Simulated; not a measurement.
# What PBEsol and r²SCAN cost for W24

The system is a slab of composition W24. A run at the r²SCAN+rVV10 level (24 atoms, 8×8×1 k mesh) finished in 12 s, on one NVIDIA H100 GPU and 2 threads of an AMD EPYC 7R13 (Zen 3).

Starting cell: 24 atoms, edges of 5.517, 8.428 and 26.765 Å, angles of 90°, 90° and 109.1°. Relaxation of the atoms, run with an electronic-structure code. Further output: fields on a grid. Settings: plane waves to 420 eV with PAW (an earlier set); an 8×8×1 k mesh; no spin polarisation. PBEsol-D4 took 12 min on 8 threads of an Intel Xeon at 2.7 GHz. Result: no gap.

Another structure of this composition: 24 atoms, edges of 5.331, 8.143 and 23.606 Å, angles of 90°, 90° and 109.1°. Single point with forces, run with an electronic-structure code. Settings: plane waves to 500 eV with PAW (an earlier set); an 8×8×1 k mesh; no spin polarisation. r²SCAN+rVV10 took 12 s on one NVIDIA H100 GPU and 2 threads of an AMD EPYC 7R13 (Zen 3). Result: no gap, largest force 1.320 eV/Å.

The forces show that the atoms are well away from equilibrium.

Times are wall-clock times, each measured once on a shared host, where other jobs can slow it. Other jobs may have used the GPU too. The times of the program are those of a development build of December 2026. The results hold for the settings shown, and need not be converged.
